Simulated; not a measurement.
# Timings for GaSiNH2ClF: HF and r²SCAN

GaSiNH2ClF has 7 atoms, and is taken here as neutral and with spin multiplicity 1. A run at the r²SCAN-D4/def2-SVP level (106 basis functions) finished in 0.99 s, on 2 threads of an Intel Xeon 6975P-C (Granite Rapids). Every run below took under ten seconds.

Neighbour distances include: Ga–Cl 2.71 Å, Ga–F 1.83 Å, Si–Cl 2.04 Å, Si–N 1.60 Å. Single points, run with an electronic-structure code. Each run used 2 threads of an Intel Xeon 6975P-C (Granite Rapids).

| Method | Basis | Energy (hartree) | HOMO–LUMO gap (eV) | Wall time | Notes |
| --- | --- | --- | --- | --- | --- |
| r²SCAN-D4 | def2-SVP (106 functions) | −2829.66041 | 4.21 | 0.99 s | no search from other starts |
| HF | STO-3G (48 functions) | −2793.90199 | – | 0.83 s |  |

No cost ratio is given, since the runs differ in settings.

The r²SCAN-D4/def2-SVP run was launched with `dft run input.yaml --threads 2 --pin off --max-ram 4350MiB --events-out events.jsonl --progress --plain --runs-dir runs`.

Each time is the wall time of a single run on a shared host, where other jobs can slow it. The program was a development build of December 2026, and later builds may differ in speed. Unless noted, its times include a search for a lower state from other starts. The results hold for the settings shown, and need not be converged.
